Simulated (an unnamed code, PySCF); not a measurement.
The cost of calculations on C6H9FN

C6H9FN (SMILES C[N+]#CCC1(F)CC1) has 17 atoms, and is taken here with a charge of +1 and with spin multiplicity 1. A run at the CCSD(T)/def2-SVP level (157 basis functions) took 47 s in the unnamed code, on 4 threads of an Arm Neoverse V2.

Neighbour distances: C–F 1.37 Å, C–N 1.15 to 1.43 Å, C–C 1.45 to 1.52 Å, C–H 1.09 to 1.11 Å. Single points, computed with the unnamed code. Each run used 4 threads of an Arm Neoverse V2.

Method   Basis                       Energy (hartree)  Correlation energy (hartree)  Wall time  Notes
MP2      def2-TZVPP (374 functions)  −387.60334        −1.40850                      9.6 s      8 frozen orbitals
CCSD(T)  def2-SVP (157 functions)    −386.99785        −1.24478                      47 s       8 frozen orbitals

No cost ratio is given, since the runs differ in settings.

Another geometry was used too. Neighbour distances: C–F 1.37 Å, C–N 1.15 to 1.37 Å, C–C 1.41 to 1.54 Å, C–H 1.08 to 1.10 Å. NMR calculation, computed with PySCF 2.14.0 (with in-house routines). Settings: cc-pVDZ (157 functions); density fitting; BHandHLYP. Result: mean C shielding 155.1 ppm, mean H shielding 29.21 ppm, HOMO–LUMO gap 9.00 eV.

Neighbour distances: C–F 1.37 Å, C–N 1.15 to 1.37 Å, C–C 1.41 to 1.54 Å, C–H 1.08 to 1.10 Å. Single point, run with the unnamed code. Settings: def2-SVP (157 functions); no search from other starts. r²SCAN-D4 took 1.8 s on 4 threads of an Arm Neoverse V2. Result: energy −387.82451 hartree.

The CCSD(T)/def2-SVP run was launched with:
    dft run input.yaml --threads 4 --pin off --max-ram 7830MiB --events-out events.jsonl --progress --plain --runs-dir runs

Times are wall-clock times, each measured once on a shared host, where other jobs can slow it. The unnamed code was a development build of December 2026, and later builds may differ in speed. Unless noted, its times include a search for a lower state from other starts. Results belong to these settings; their convergence is not shown here.
